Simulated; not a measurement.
# What PBE and r²SCAN cost for TaGe2

The system is a crystal of composition TaGe2. A run at the r²SCAN level (6 atoms, 8×8×8 k mesh) needed 50 s, on 1 thread of an Arm Neoverse V2.

Starting cell: 6 atoms, space group Fddd, edges of 6.269, 5.149 and 5.051 Å, angles of 75.8°, 52.8° and 51.4°, 16.52 Å³ per atom. Relaxation of cell and atoms, run with an electronic-structure code. Settings: plane waves to 420 eV with PAW; an 8×8×8 k mesh; no spin polarisation. PBE took 2.2 min on 1 thread of an Arm Neoverse V2. Result: relaxed volume 16.53 Å³/atom, no gap.

Another cell: 6 atoms, space group Fddd, edges of 6.280, 5.118 and 5.088 Å, angles of 75.9°, 52.2° and 51.8°, 16.53 Å³ per atom. Single point with forces and stress, computed with an electronic-structure code. Settings: plane waves to 500 eV with PAW; an 8×8×8 k mesh; no spin polarisation. r²SCAN took 50 s on 1 thread of an Arm Neoverse V2. Result: no gap, pressure −3.6 GPa, largest force 0.096 eV/Å.

The r²SCAN run was launched with `dft run input.yaml --threads 1 --pin off --max-ram 2560MiB --backend cpu --events-out ev --progress --plain --runs-dir out`.

Each time is the wall time of a single run on a shared host, where other jobs can slow it. The program was a development build of December 2026, and later builds may differ in speed. The results hold for the settings shown, and need not be converged.
